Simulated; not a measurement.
C2H2SSi at 6 levels of theory: results, times and hardware

C2H2SSi has 6 atoms, and is taken here as neutral and with spin multiplicity 1. A run at the CCSD(T)/def2-TZVPP level (174 basis functions) took 34 s, on 2 threads of an Arm Neoverse V1. Every run below took under a minute.

Neighbour distances: C–S 1.53 Å, Si–C 1.77 to 1.83 Å, C–H 1.08 to 1.09 Å. Single points, run with an electronic-structure code. Settings: def2-TZVPP (174 functions). Each one ran with 2 threads of an Arm Neoverse V1.

Method     Energy (hartree)  Correlation energy (hartree)  HOMO–LUMO gap (eV)  Wall time  Notes
PBE-D4     −764.62838        –                             –                   1.9 s
r²SCAN-D4  −764.93462        –                             –                   4.3 s
B3LYP-D4   −765.07993        –                             –                   2.7 s
PBE0-D4    −764.67266        –                             3.39                2.7 s
ωB97M-V    −764.95132        –                             –                   9.5 s
CCSD(T)    −763.93732        −0.67177                      –                   34 s       12 frozen orbitals

At the same numerical settings on the same kind of machine, r²SCAN-D4 took about 2.3 times as long as PBE-D4, ωB97M-V about 5.1 times and CCSD(T) about 18 times.

The CCSD(T) run was launched with:
    dft run in.yaml --threads 2 --pin off --events-out ev --progress --plain --max-ram 4352MiB

Times are wall-clock times, each measured once on a host shared with other jobs, which makes it rough. The times of the program are those of a development build of December 2026. Unless noted, its times include a search for a lower state from other starts. Results belong to these settings; their convergence is not shown here.
